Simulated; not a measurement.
# What r²SCAN and CCSD(T) cost for C3H7BGeO3

C3H7BGeO3 (SMILES BC1OC(=O)O[CH]1[GeH3]) has 15 atoms, and is taken here as neutral and with spin multiplicity 1. A run at the CCSD(T)/def2-SVP level (165 basis functions) took 4.0 min, on 2 threads of an Intel Xeon at 2.5 GHz (Skylake/Cascade Lake). Every run below took under five minutes.

Neighbour distances include: Ge–C 2.00 Å, C–O 1.19 to 1.44 Å, C–C 1.54 Å, B–C 1.56 Å. Single points, run with an electronic-structure code. Hardware for each run: 2 threads of an Intel Xeon at 2.5 GHz (Skylake/Cascade Lake).
- MP2 (def2-TZVPP, 363 functions; 16 frozen orbitals): 64 s; energy −2443.96452 hartree, correlation energy −1.52780 hartree
- CCSD(T) (def2-SVP, 165 functions; 16 frozen orbitals): 4.0 min; energy −2443.07630 hartree, correlation energy −1.33587 hartree

No cost ratio is given, since the runs differ in settings.

Another geometry was used too. Neighbour distances include: Ge–C 1.98 Å, C–O 1.19 to 1.43 Å, C–C 1.54 Å, B–C 1.57 Å. Single point, computed with an electronic-structure code. Settings: def2-SVP (165 functions); no search from other starts. r²SCAN-D4 took 8.7 s on 2 threads of an Intel Xeon at 2.5 GHz (Skylake/Cascade Lake). Result: energy −2445.27982 hartree, HOMO–LUMO gap 4.04 eV.

The CCSD(T)/def2-SVP run was launched with `dft run input.yaml --threads 2 --pin off --max-ram 5220MiB --events-out events.jsonl --progress --plain --runs-dir runs`.

Each time is the wall time of a single run on a host shared with other jobs, which makes it rough. The times of the program are those of a development build of December 2026. Unless noted, its times include a search for a lower state from other starts. The results hold for the settings shown, and need not be converged.
